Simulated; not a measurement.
# Timings for Pd2Au4: PBE, RPA@PBE and more

Pd2Au4 has 6 atoms, and is taken here as neutral and with spin multiplicity 1. A run at the RPA@PBE/def2-TZVP level (240 basis functions) needed 40 s, on 4 threads of an Intel Xeon 6975P-C (Granite Rapids), building on an earlier run. Every run below took under a minute.

Neighbour distances: Au–Au 2.65 Å, Pd–Au 2.60 to 2.89 Å, Pd–Pd 2.60 Å. Single points, run with an electronic-structure code. Settings: def2-TZVP (240 functions); no search from other starts; core potential; started from an earlier run. Hardware for each run: 4 threads of an Intel Xeon 6975P-C (Granite Rapids).

| Method | Energy (hartree) | Correlation energy (hartree) | HOMO–LUMO gap (eV) | Dipole (D) | Wall time | Notes |
| --- | --- | --- | --- | --- | --- | --- |
| PBE-D4 | −799.16181 | – | 0.05 | 0.46 | 3.5 s | also forces |
| revPBE-D4 | −799.42315 | – | 0.07 | – | 3.0 s |  |
| r²SCAN-D4 | −799.25371 | – | 0.24 | – | 5.5 s |  |
| BHLYP-D4 | −798.10333 | – | 3.21 | – | 18 s |  |
| PBE0-D4 | −798.86642 | – | 1.79 | – | 6.0 s |  |
| ωB97X-V | −798.63720 | – | 5.45 | – | 51 s |  |
| MP2 | −796.13950 | −2.87553 | – | – | 33 s | no frozen orbitals |
| RPA@PBE | −796.69701 | −3.59124 | – | – | 40 s | no frozen orbitals |

No ratio to PBE-D4 is drawn for the higher levels, since the runs differ in settings.

The RPA@PBE run was launched with `dft run in.yaml --threads 4 --pin off --events-out ev --progress --plain --max-ram 4787MiB`.

Each time is the wall time of a single run on a shared host, where other jobs can slow it. The times of the program are those of a development build of December 2026. Results belong to these settings; their convergence is not shown here.
